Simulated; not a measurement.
# C2H6BrSi2 at 3 levels of theory: results, times and hardware

C2H6BrSi2 (SMILES [CH2+][C-]1[SiH2][Br+][SiH2]1) has 11 atoms, and is taken here with a charge of +1 and with spin multiplicity 1. A run at the CCSD(T)/def2-SVP level (126 basis functions) needed 26 s, on 2 threads of an AMD EPYC 7R43 (Zen 3). Every run below took under a minute.

Neighbour distances include: Si–Br 2.42 Å, Si–C 1.87 Å, C–C 1.35 Å, Si–H 1.48 Å. Single points, run with an electronic-structure code. Hardware for each run: 2 threads of an AMD EPYC 7R43 (Zen 3).

| Method | Basis | Energy (hartree) | Correlation energy (hartree) | Wall time | Notes |
| --- | --- | --- | --- | --- | --- |
| MP2 | def2-TZVPP (278 functions) | −3230.14739 | −0.81513 | 13 s | 21 frozen orbitals |
| CCSD(T) | def2-SVP (126 functions) | −3229.46783 | −0.74615 | 26 s | 21 frozen orbitals |

No cost ratio is given, since the runs differ in settings.

Another geometry was used too. Neighbour distances include: Si–Br 2.47 Å, Si–C 1.91 Å, C–C 1.34 Å, Si–H 1.45 Å. Single point, run with an electronic-structure code. Settings: def2-SVP (126 functions); no search from other starts. r²SCAN-D4 took 2.7 s on 2 threads of an AMD EPYC 7R43 (Zen 3). Result: energy −3232.03312 hartree.

The CCSD(T)/def2-SVP run was launched with `dft run input.yaml --threads 2 --pin off --max-ram 4350MiB --events-out events.jsonl --progress --plain --runs-dir runs`.

Times are wall-clock times, each measured once on a shared host, where other jobs can slow it. The times of the program are those of a development build of December 2026. Unless noted, its times include a search for a lower state from other starts. The results hold for the settings shown, and need not be converged.
